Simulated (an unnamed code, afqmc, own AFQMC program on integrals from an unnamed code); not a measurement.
# Timings for AlSi: PBE, CCSD(T) and more

AlSi has 2 atoms, and is taken here as neutral and with spin multiplicity 4, which need not be its ground state. A run at the CCSD(T)/def2-QZVPP level (140 basis functions) finished in 9.5 s in the unnamed code, on 4 threads of an Arm Neoverse V1.

Neighbour distances: Al–Si 2.42 Å. The geometry need not be a minimum. Single points, computed with the unnamed code.

| Method | Basis | Energy (hartree) | Correlation energy (hartree) | Wall time | Hardware | Notes |
| --- | --- | --- | --- | --- | --- | --- |
| LDA | cc-pVDZ (36 functions) | −529.60839 | – | 0.72 s | 1 thread, Arm Neoverse N1 | unrestricted |
| PBE | cc-pVDZ (36 functions) | −531.54164 | – | 1.3 s | 1 thread, Arm Neoverse N1 | unrestricted |
| r²SCAN | cc-pVDZ (36 functions) | −531.76460 | – | 3.5 s | 1 thread, Arm Neoverse N1 | unrestricted |
| HF | cc-pVDZ (36 functions) | −530.78162 | – | 0.75 s | 1 thread, Arm Neoverse N1 | unrestricted |
| B3LYP | cc-pVDZ (36 functions) | −531.85751 | – | 1.8 s | 1 thread, Arm Neoverse N1 | unrestricted |
| PBE0 | cc-pVDZ (36 functions) | −531.58810 | – | 1.7 s | 1 thread, Arm Neoverse N1 | unrestricted |
| ωB97M-V | cc-pVDZ (36 functions) | −531.78605 | – | 8.0 s | 1 thread, Arm Neoverse N1 | unrestricted |
| B2PLYP | cc-pVDZ (36 functions) | −531.57650 | – | 2.3 s | 1 thread, Arm Neoverse N1 | 10 frozen orbitals; unrestricted |
| RPA@PBE | cc-pVDZ (36 functions) | −530.98627 | −0.21922 | 1.6 s | 1 thread, Arm Neoverse N1 | 10 frozen orbitals; unrestricted |
| SC-NEVPT2(5,5) | cc-pVDZ (36 functions) | −530.88278 | – | 0.84 s | 1 thread, Arm Neoverse V1 | frozen core; restricted open-shell |
| CCSD(T) | cc-pVDZ (36 functions) | −530.91674 | −0.13512 | 2.7 s | 1 thread, Arm Neoverse N1 | 10 frozen orbitals; unrestricted |
| CCSD(T) | def2-QZVPP (140 functions) | −530.96468 | −0.16405 | 9.5 s | 4 threads, Arm Neoverse V1 | 10 frozen orbitals; unrestricted |
| CCSDT(Q) | cc-pVDZ (36 functions) | −530.91883 | −0.13720 | 8.0 s | 1 thread, Arm Neoverse N1 | 10 frozen orbitals; unrestricted |
| CCSDTQ | cc-pVDZ (36 functions) | −530.91884 | −0.13722 | 20 s | 1 × NVIDIA H100 + 1 thread, AMD EPYC 7R13 (Zen 3) | 10 frozen orbitals; unrestricted |
| full CI | cc-pVDZ (36 functions) | −530.91886 | – | 4.7 min | 1 thread, Arm Neoverse N1 | 10 frozen orbitals; restricted open-shell |

No ratio to PBE/cc-pVDZ is drawn for the higher levels, because of different hardware or settings or searches for a lower state. CCSDTQ/cc-pVDZ lies 2.10 millihartree below CCSD(T)/cc-pVDZ.

The geometry is the same as above. Single point, computed with afqmc (an in-house AFQMC program). Settings: cc-pVDZ (36 functions); unrestricted; 7 correlated electrons; integrals made beforehand. AFQMC/HF (phaseless, with the HF trial state; statistical error 0.61 millihartree) result: energy −530.91454 hartree.

Another geometry was used too. Neighbour distances: Al–Si 2.40 Å. Single points, computed with the unnamed code.

| Method | Basis | Energy (hartree) | Correlation energy (hartree) | Wall time | Hardware | Notes |
| --- | --- | --- | --- | --- | --- | --- |
| PBE | cc-pVTZ (68 functions) | −531.55730 | – | 1.3 s | 1 thread, AMD EPYC 7B13 (Zen 3) | unrestricted |
| MP2 | STO-3G (18 functions) | −524.47655 | −0.03348 | 0.21 s | 1 thread, Arm Neoverse V2 | 10 frozen orbitals; restricted open-shell; also forces |
| CCSD(T) | def2-TZVPP (84 functions) | −530.94375 | −0.15766 | 8.0 s | 1 × NVIDIA H100 + 1 thread, AMD EPYC 7R13 (Zen 3) | 10 frozen orbitals; unrestricted |

No ratio to PBE/cc-pVTZ is drawn for MP2/STO-3G or CCSD(T)/def2-TZVPP, since the runs differ in hardware and settings.

The CCSD(T)/def2-QZVPP run was launched with `dft run in.yaml --threads 4 --pin off --events-out ev --progress --plain --max-ram 9574MiB`.

Each time is the wall time of a single run on a shared host, where other jobs can slow it. Other jobs may have used the GPU too. The unnamed code was a development build of December 2026, and later builds may differ in speed. Unless noted, its times include a search for a lower state from other starts. Results belong to these settings; their convergence is not shown here.
